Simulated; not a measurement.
# C2H4FGe at 2 levels of theory: results, times and hardware

C2H4FGe has 8 atoms, and is taken here with a charge of +1 and with spin multiplicity 1. A run at the CCSD(T)/def2-TZVP level (165 basis functions) took 58 s, on 2 threads of an Arm Neoverse V1. Every run below took under a minute.

Neighbour distances include: Ge–F 2.08 Å, Ge–C 1.99 Å, C–F 1.49 Å, C–C 1.50 Å. Single points, run with an electronic-structure code. Each run used 2 threads of an Arm Neoverse V1.

| Method | Basis | Energy (hartree) | Correlation energy (hartree) | HOMO–LUMO gap (eV) | Wall time | Notes |
| --- | --- | --- | --- | --- | --- | --- |
| PBE0 | def2-TZVPD (204 functions) | −2254.77808 | – | 4.68 | 6.6 s | also forces |
| CCSD(T) | def2-TZVP (165 functions) | −2253.49624 | −0.83597 | – | 58 s | 12 frozen orbitals |

No cost ratio is given, since the runs differ in settings.

The CCSD(T)/def2-TZVP run was launched with `dft run input.yaml --threads 2 --pin off --max-ram 4350MiB --events-out events.jsonl --progress --plain --runs-dir runs`.

Times are wall-clock times, each measured once on a shared host, where other jobs can slow it. The program was a development build of December 2026, and later builds may differ in speed. Unless noted, its times include a search for a lower state from other starts. The results hold for the settings shown, and need not be converged.
